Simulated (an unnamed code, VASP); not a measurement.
# Timings for CsPbI3: PBE, HSE06 and more

The system is a crystal of composition CsPbI3. A run at the HSE06 level (5 atoms, 2×2×2 k mesh) finished in 36 s in the unnamed code, on 4 threads of an Arm Neoverse V1.

Cell: 5 atoms, space group Pm-3m, edges of 6.347 Å, angles of 90°, 51.14 Å³ per atom. Single points with forces, stress and bands on a path, computed with the unnamed code. Settings: no spin polarisation. Each run used 4 threads of an Arm Neoverse V1.

| Method | Basis | k mesh | Gap (eV) | Pressure (GPa) | Wall time | Notes |
| --- | --- | --- | --- | --- | --- | --- |
| PBE | PAW, 420 eV | 4×4×4 | 1.41 | 0.5 | 6.3 s | also fields on a grid |
| r²SCAN | PAW, 500 eV | 4×4×4 | 1.72 | 0.0 | 6.0 s | also fields on a grid |
| HSE06 | PAW, 420 eV | 2×2×2 | 1.98 | 1.1 | 36 s |  |
| PBE0 | PAW, 420 eV | 2×2×2 | 2.66 | 1.1 | 36 s | also fields on a grid |

No ratio to PBE is drawn for r²SCAN, HSE06 or PBE0, since the runs differ in settings.

Starting cell: 5 atoms, space group Pm-3m, edges of 6.406 Å, angles of 90°, 52.58 Å³ per atom. Relaxation of cell and atoms, run with VASP 6.6.1. Settings: plane waves to 550 eV with PAW (Cs_sv, I, Pb_d); a 4×4×4 k mesh; no spin polarisation. r²SCAN result: relaxed volume 51.18 Å³/atom, gap 1.73 eV.

The HSE06 run was launched with `dft run input.yaml --threads 4 --pin off --max-ram 7372MiB --backend cpu --events-out ev --progress --plain --runs-dir out`.

Times are wall-clock times, each measured once on a shared host, where other jobs can slow it. The times of the unnamed code are those of a development build of December 2026. Gaps are read on the k mesh, which can miss the band edges. Results belong to these settings; their convergence is not shown here.
